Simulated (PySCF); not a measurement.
# C8H4ClF: results and run times by method

C8H4ClF (SMILES C#CC(F)=CC#CC(=C)Cl) has 14 atoms, and is taken here as neutral and with spin multiplicity 1. An NMR calculation at the PBE0/pcSseg-1 level (197 basis functions) needed 45 s in PySCF, on 1 thread of an Arm Neoverse V1. Every run below took under a minute.

Neighbour distances: C–Cl 1.75 Å, C–F 1.35 Å, C–C 1.20 to 1.41 Å, C–H 1.05 to 1.08 Å. NMR calculations, run with PySCF 2.14.0 (with in-house routines). Settings: density fitting. Hardware for each run: 1 thread of an Arm Neoverse V1.

| Method | Basis | Mean C shielding (ppm) | Mean H shielding (ppm) | HOMO–LUMO gap (eV) | Wall time | Notes |
| --- | --- | --- | --- | --- | --- | --- |
| PBE0 | pcSseg-1 (197 functions) | 72.6 | 26.46 | 4.36 | 45 s | also field gradients, a triplet excitation and fields on a grid |
| ωB97X-D | def2-SVPD (242 functions) | 90.1 | 26.73 | 7.63 | 53 s |  |

No cost ratio is given, since the runs differ in settings.

Times are wall-clock times, each measured once on a shared host, where other jobs can slow it. Results belong to these settings; their convergence is not shown here.
